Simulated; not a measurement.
# How long does RPA@PBE take for Sn4Se3?

Sn4Se3 has 7 atoms, and is taken here as neutral and with spin multiplicity 1. A run at the RPA@PBE/def2-SVP level (200 basis functions) needed 15 s, on 4 threads of an Arm Neoverse V2, building on an earlier run. Every run below took under a minute.

Neighbour distances: Sn–Sn 3.08 to 3.34 Å, Sn–Se 2.60 to 2.77 Å. Single points, computed with an electronic-structure code. Settings: no search from other starts; core potential; started from an earlier run. Each one ran with 4 threads of an Arm Neoverse V2.
- PBE-D4 (def2-SVP, 200 functions): 4.3 s; energy −8060.25522 hartree, HOMO–LUMO gap 1.20 eV
- r²SCAN-D4 (def2-TZVP, 344 functions): 24 s; energy −8062.49951 hartree, HOMO–LUMO gap 1.29 eV
- PBE0-D4 (def2-SVP, 200 functions): 11 s; energy −8060.49053 hartree, HOMO–LUMO gap 2.29 eV
- MP2 (def2-SVP, 200 functions; 43 frozen orbitals): 13 s; energy −8053.39838 hartree, correlation energy −1.11117 hartree
- RPA@PBE (def2-SVP, 200 functions; 43 frozen orbitals): 15 s; energy −8053.81477 hartree, correlation energy −1.63192 hartree

No ratio to PBE-D4/def2-SVP is drawn for the higher levels, because of different settings or a start from an earlier run.

The RPA@PBE/def2-SVP run was launched with `dft run in.yaml --threads 4 --pin off --events-out ev --progress --plain --max-ram 4787MiB`.

Each time is the wall time of a single run on a host shared with other jobs, which makes it rough. The times of the program are those of a development build of December 2026. Results belong to these settings; their convergence is not shown here.
